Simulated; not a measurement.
# The cost of calculations on Si13C3

The system is a periodic cell of composition Si13C3. A run at the r²SCAN level (64 atoms, 1×1×1 shifted k mesh) finished in 5.7 s, on one NVIDIA H100 GPU and 4 threads of an AMD EPYC 7R13 (Zen 3).

Cell: 64 atoms, space group P1, edges of 10.047 Å, angles of 90°, 15.85 Å³ per atom. Single point with forces, populations, fields on a grid and analysis of states, computed with an electronic-structure code. Settings: plane waves to 500 eV with PAW; a 1×1×1 shifted k mesh; no spin polarisation; symmetry off. r²SCAN took 5.7 s on one NVIDIA H100 GPU and 4 threads of an AMD EPYC 7R13 (Zen 3). Result: gap 0.89 eV, largest force 0.218 eV/Å.

Starting cell: 64 atoms, space group P1, edges of 10.152 Å, angles of 90°, 16.35 Å³ per atom. Relaxation of the atoms and part of the cell, run with an electronic-structure code. Further output: populations. Settings: plane waves to 420 eV with PAW; a 1×1×1 shifted k mesh; no spin polarisation; symmetry off. PBEsol took 8.8 s on one NVIDIA H100 GPU and 4 threads of an AMD EPYC 7R13 (Zen 3). Result: relaxed volume 15.85 Å³/atom, gap 0.61 eV.

The r²SCAN run was launched with `dft run in.yaml --threads 4 --pin off --max-ram 42750MiB --runs-dir r --events-out ev --progress --plain --backend cuda --devices 0, --max-vram 37GiB`.

Each time is the wall time of a single run on a host shared with other jobs, which makes it rough. Other jobs may have used the GPU too. The times of the program are those of a development build of December 2026. Gaps are read on the k mesh, which can miss the band edges. The results hold for the settings shown, and need not be converged.
